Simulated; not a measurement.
# CH3O3: results and run times by method

CH3O3 (SMILES O[C](O)O) has 7 atoms, and is taken here as neutral and with spin multiplicity 2. A run at the MP2/def2-TZVPP level (166 basis functions) finished in 4.5 s, on 1 thread of an Arm Neoverse V2.

Neighbour distances: C–O 1.36 Å, O–H 0.96 Å. Single points, run with an electronic-structure code. Settings: unrestricted. Each one ran with 1 thread of an Arm Neoverse V2.

| Method | Basis | Energy (hartree) | Correlation energy (hartree) | Dipole (D) | Wall time | Notes |
| --- | --- | --- | --- | --- | --- | --- |
| PBE0 | def2-TZVPD (184 functions) | −265.36558 | – | 1.52 | 9.0 s | also forces |
| MP2 | def2-TZVPP (166 functions) | −265.13471 | −0.85411 | – | 4.5 s | 4 frozen orbitals |
| CCSD(T) | def2-SVP (71 functions) | −264.65988 | −0.70515 | – | 13 s | 4 frozen orbitals |

No ratio to PBE0/def2-TZVPD is drawn for MP2/def2-TZVPP or CCSD(T)/def2-SVP, since the runs differ in settings.

Another geometry was used too. Neighbour distances: C–O 1.38 Å, O–H 0.96 Å. Single point, run with an electronic-structure code. Settings: def2-SVP (71 functions); unrestricted; no search from other starts. r²SCAN-D4 took 2.8 s on 1 thread of an Arm Neoverse V2. Result: energy −265.18878 hartree.

The MP2/def2-TZVPP run was launched with `dft run input.yaml --threads 1 --pin off --max-ram 2610MiB --events-out events.jsonl --progress --plain --runs-dir runs`.

Each time is the wall time of a single run on a host shared with other jobs, which makes it rough. The program was a development build of December 2026, and later builds may differ in speed. Unless noted, its times include a search for a lower state from other starts. Results belong to these settings; their convergence is not shown here.
